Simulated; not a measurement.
# What PBEsol and HSE06 cost for C48BrF7

The system is a slab of composition C48BrF7. A run at the HSE06 level (56 atoms, 2×2×1 k mesh) finished in 4.2 min, on 7 threads of an Arm Neoverse V2. Every run below took under five minutes.

Starting cell: 56 atoms, edges of 5.026, 5.026 and 25.273 Å, angles of 90°. Relaxation of the atoms, run with an electronic-structure code. Further output: populations. Settings: plane waves to 420 eV with PAW; a 3×3×1 k mesh; no spin polarisation. PBEsol took 2.8 min on 7 threads of an Arm Neoverse V2. Result: gap 3.59 eV.

Cell: 56 atoms, edges of 5.026, 5.026 and 25.273 Å, angles of 90°. Its atoms' positions may differ from those above. Single point with forces, populations and analysis of states, computed with an electronic-structure code. Settings: plane waves to 420 eV with PAW; a 2×2×1 k mesh; no spin polarisation. HSE06 took 4.2 min on 7 threads of an Arm Neoverse V2. Result: gap 5.09 eV, largest force 0.565 eV/Å.

The forces show that the atoms are well away from equilibrium.

Times are wall-clock times, each measured once on a shared host, where other jobs can slow it. The program was a development build of December 2026, and later builds may differ in speed. Gaps lie between the cell's highest filled and lowest empty level on the k mesh. Results belong to these settings; their convergence is not shown here.
